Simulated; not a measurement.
# HfTa2N4: results and run times by method

The system is a crystal of composition HfTa2N4. A run at the r²SCAN level (14 atoms, 6×6×6 k mesh) took 37 s, on 1 thread of an Arm Neoverse V1. Every run below took under a minute.

Cell: 14 atoms, space group Fd-3m, edges of 6.288 Å, angles of 60°, 12.56 Å³ per atom. Single points with forces and stress, run with an electronic-structure code. Settings: no spin polarisation. Each run used 1 thread of an Arm Neoverse V1.

| Method | Basis | k mesh | Gap (eV) | Pressure (GPa) | Largest force (eV/Å) | Wall time |
| --- | --- | --- | --- | --- | --- | --- |
| PBE | PAW, 420 eV | 4×4×4 | none | 0.0 | 0.021 | 11 s |
| r²SCAN | PAW, 500 eV | 6×6×6 | none | −4.0 | 0.103 | 37 s |

No cost ratio is given, since the runs differ in settings.

The r²SCAN run was launched with `dft run input.yaml --threads 1 --pin off --max-ram 2560MiB --backend cpu --events-out ev --progress --plain --runs-dir out`.

Times are wall-clock times, each measured once on a host shared with other jobs, which makes it rough. The times of the program are those of a development build of December 2026. The results hold for the settings shown, and need not be converged.
